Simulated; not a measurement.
# Timings for Si2NH: PBE, CCSDT(Q) and more

Si2NH has 4 atoms, and is taken here as neutral and with spin multiplicity 3, which need not be its ground state. A run at the CCSDT(Q)/cc-pVDZ level (55 basis functions) took 2.0 min, on 1 thread of an Arm Neoverse V2. Every run below took under five minutes.

Neighbour distances: Si–Si 2.34 Å, Si–N 1.58 Å, Si–H 1.52 Å. Single points, run with an electronic-structure code. Settings: cc-pVDZ (55 functions); unrestricted. Each run used 1 thread of an Arm Neoverse V2.

| Method | Energy (hartree) | Correlation energy (hartree) | Wall time | Notes |
| --- | --- | --- | --- | --- |
| PBE | −633.79979 | – | 7.0 s |  |
| r²SCAN | −634.06931 | – | 19 s |  |
| HF | −632.72696 | – | 4.1 s |  |
| B3LYP | −634.18363 | – | 4.3 s |  |
| PBE0 | −633.83838 | – | 4.7 s |  |
| ωB97M-V | −634.08497 | – | 20 s |  |
| B2PLYP | −633.84051 | – | 7.5 s | 11 frozen orbitals |
| RPA@PBE | −633.22765 | −0.56985 | 8.5 s | 11 frozen orbitals |
| CCSD(T) | −633.07270 | −0.34574 | 28 s | 11 frozen orbitals |
| CCSDT(Q) | −633.08020 | −0.35323 | 2.0 min | 11 frozen orbitals |

No ratio to PBE is drawn for the higher levels, because of searches for a lower state. ⟨S²⟩ of the unrestricted determinant reaches 2.78, against 2.00 for a pure spin state. CCSDT(Q) lies 7.50 millihartree below CCSD(T). The T1 diagnostic reaches 0.094, so coupled cluster is less dependable here than usual.

The CCSDT(Q) run was launched with `dft run in.yaml --threads 1 --pin off --events-out ev --progress --plain --max-ram 2393MiB`.

Times are wall-clock times, each measured once on a shared host, where other jobs can slow it. The program was a development build of December 2026, and later builds may differ in speed. Unless noted, its times include a search for a lower state from other starts. The results hold for the settings shown, and need not be converged.
